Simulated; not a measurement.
# What PBE and HSE06 cost for PdTe2

The system is a crystal of composition PdTe2. A run at the HSE06 level (3 atoms, 4×4×4 k mesh) finished in 20 s, on 4 threads of an Arm Neoverse N1. Every run below took under a minute.

Cell: 3 atoms, space group Fm-3m, edges of 4.776 Å, angles of 60°, 25.68 Å³ per atom. Single points, computed with an electronic-structure code. Settings: no spin polarisation.
- PBE (plane waves to 420 eV with PAW; 6×6×6 mesh; also bands on a path and Wannier functions): 1.9 s on 4 threads of an Arm Neoverse V2; no gap
- r²SCAN (plane waves to 500 eV with PAW; 4×4×4 mesh; also forces, stress and fields on a grid): 2.8 s on 4 threads of an Arm Neoverse N1; no gap, pressure −0.3 GPa
- HSE06 (plane waves to 420 eV with PAW; 4×4×4 mesh; also forces, stress and fields on a grid): 20 s on 4 threads of an Arm Neoverse N1; no gap, pressure −2.1 GPa

No ratio to PBE is drawn for r²SCAN or HSE06, since the runs differ in hardware and settings.

The HSE06 run was launched with `dft run input.yaml --threads 4 --pin off --max-ram 3686MiB --backend cpu --events-out ev --progress --plain --runs-dir out`.

Times are wall-clock times, each measured once on a shared host, where other jobs can slow it. The program was a development build of December 2026, and later builds may differ in speed. Results belong to these settings; their convergence is not shown here.
